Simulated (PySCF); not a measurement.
# What PBE0 and B3LYP cost for C3H10BFO

C3H10BFO (SMILES [BH3-][O+](C)CCF) has 16 atoms, and is taken here as neutral and with spin multiplicity 1. A TDDFT calculation at the B3LYP/def2-SVPD level (206 basis functions) took 41 s in PySCF, on 1 thread of an Arm Neoverse N1. Every run below took under a minute.

Neighbour distances include: C–F 1.37 Å, C–O 1.42 to 1.43 Å, B–O 1.64 Å, C–C 1.52 Å. TDDFT calculation with polarisability, computed with PySCF 2.14.0 (with in-house routines). Settings: def2-SVPD (206 functions); density fitting; continuum solvent, benzene. B3LYP (6 singlets) took 41 s on 1 thread of an Arm Neoverse N1. Result: lowest singlet excitation 7.30 eV, HOMO–LUMO gap 8.28 eV.

The geometry is the same as above. NMR calculation, run with PySCF 2.14.0 (with in-house routines). Settings: pcSseg-1 (152 functions); density fitting; continuum solvent, chloroform. PBE0 took 22 s on 1 thread of an Arm Neoverse N1. Result: mean C shielding 108.2 ppm, mean H shielding 27.68 ppm, HOMO–LUMO gap 9.18 eV.

Times are wall-clock times, each measured once on a host shared with other jobs, which makes it rough. The results hold for the settings shown, and need not be converged.
